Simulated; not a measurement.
# Timings for C19H14N2S4: PBE, PBE0 and more

C19H14N2S4 has 39 atoms, and is taken here with a charge of +1 and with spin multiplicity 2. A run at the PBE0-D4/def2-TZVP level (883 basis functions) took 26 s, on one NVIDIA H100 GPU and 2 threads of an AMD EPYC 7R13 (Zen 3).

Neighbour distances: C–S 1.75 to 1.77 Å, C–N 1.18 to 1.45 Å, C–C 1.39 to 1.44 Å, C–H 1.10 to 1.12 Å. Single points, run with an electronic-structure code. Settings: def2-TZVP (883 functions); unrestricted; no search from other starts; density fitting. Each run used one NVIDIA H100 GPU and 2 threads of an AMD EPYC 7R13 (Zen 3).

| Method | Energy (hartree) | Wall time | Notes |
| --- | --- | --- | --- |
| PBE-D4 | −2433.16497 | 23 s | started from an earlier run |
| PBE0-D4 | −2433.31301 | 26 s |  |
| r²SCANh-D4 | −2434.20296 | 24 s | started from an earlier run |

No ratio to PBE-D4 is drawn for PBE0-D4 or r²SCANh-D4, because of different settings or a start from an earlier run.

The PBE0-D4 run was launched with `dft run in.yaml --threads 2 --pin off --events-out ev --progress --plain --max-ram 32768MiB --backend cuda --devices 0, --max-vram 18GiB`.

Times are wall-clock times, each measured once on a shared host, where other jobs can slow it. Other jobs may have used the GPU too. The times of the program are those of a development build of December 2026. Results belong to these settings; their convergence is not shown here.
